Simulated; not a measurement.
# Cd3N2: results and run times by method

The system is a periodic cell of composition Cd3N2. A run at the r²SCAN level (5 atoms, 6×6×8 k mesh) needed 18 s, on 1 thread of an Intel Xeon Platinum 8375C (Ice Lake). Every run below took under five minutes.

Starting cell: 10 atoms, edges of 6.051, 6.059 and 8.416 Å, angles of 90.8°, 90.5° and 114.4°, 28.08 Å³ per atom. Relaxation of cell and atoms, computed with an electronic-structure code. Settings: plane waves to 420 eV with PAW; a 6×6×4 k mesh; no spin polarisation. PBE took 4.6 min on 3 threads of an Intel Xeon Platinum 8375C (Ice Lake). Result: relaxed volume 28.07 Å³/atom, no gap.

Another cell: 5 atoms, space group P6/mmm, edges of 6.459, 6.459 and 4.008 Å, angles of 90°, 90° and 120°, 28.96 Å³ per atom. Single point with forces and stress, computed with an electronic-structure code. Settings: plane waves to 500 eV with PAW; a 6×6×8 k mesh; no spin polarisation. r²SCAN took 18 s on 1 thread of an Intel Xeon Platinum 8375C (Ice Lake). Result: no gap, pressure −1.6 GPa, largest force 1.140 eV/Å.

The forces show that the atoms are well away from equilibrium.

The r²SCAN run was launched with `dft run input.yaml --threads 1 --pin off --max-ram 2560MiB --backend cpu --events-out ev --progress --plain --runs-dir out`.

Times are wall-clock times, each measured once on a shared host, where other jobs can slow it. The times of the program are those of a development build of December 2026. The results hold for the settings shown, and need not be converged.
